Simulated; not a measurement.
# The cost of calculations on C3H5NS

C3H5NS (SMILES CC1(S)C=N1) has 10 atoms, and is taken here as neutral and with spin multiplicity 1. A run at the CCSD(T)/def2-TZVPP level (236 basis functions) needed 74 s, on 4 threads of an Arm Neoverse V2.

Neighbour distances include: C–S 1.80 Å, C–N 1.26 to 1.51 Å, C–C 1.43 to 1.50 Å, S–H 1.34 Å. Single points, run with an electronic-structure code. Each one ran with 4 threads of an Arm Neoverse V2.

| Method | Basis | Energy (hartree) | Correlation energy (hartree) | HOMO–LUMO gap (eV) | Dipole (D) | Wall time | Notes |
| --- | --- | --- | --- | --- | --- | --- | --- |
| PBE-D4 | def2-TZVPP (236 functions) | −569.89066 | – | 3.54 | 2.16 | 1.8 s | also forces |
| r²SCAN-D4 | def2-TZVPP (236 functions) | −570.14303 | – | 3.96 | 2.26 | 3.1 s | also forces |
| PBE0-D4 | def2-TZVPP (236 functions) | −569.93246 | – | 5.86 | – | 1.9 s |  |
| ωB97M-V | def2-TZVPP (236 functions) | −570.17710 | – | 10.34 | 2.29 | 7.5 s | also forces |
| ωB97X-V | def2-TZVPP (236 functions) | −570.15957 | – | 10.58 | – | 5.5 s |  |
| B2PLYP | def2-TZVPP (236 functions) | −569.99280 | – | – | – | 3.8 s | 9 frozen orbitals |
| MP2 | def2-QZVPP (448 functions) | −569.43383 | −0.92885 | – | – | 15 s | 9 frozen orbitals |
| CCSD(T) | def2-TZVPP (236 functions) | −569.43309 | −0.94721 | – | – | 74 s | 9 frozen orbitals |

On like hardware and at like settings, r²SCAN-D4/def2-TZVPP took about 1.8 times as long as PBE-D4/def2-TZVPP, and ωB97M-V/def2-TZVPP about 4.3 times. No ratio to PBE-D4/def2-TZVPP is drawn for the other higher levels, since the runs differ in settings.

The CCSD(T)/def2-TZVPP run was launched with `dft run in.yaml --threads 4 --pin off --events-out ev --progress --plain --max-ram 10444MiB`.

Times are wall-clock times, each measured once on a shared host, where other jobs can slow it. The times of the program are those of a development build of December 2026. Unless noted, its times include a search for a lower state from other starts. Results belong to these settings; their convergence is not shown here.
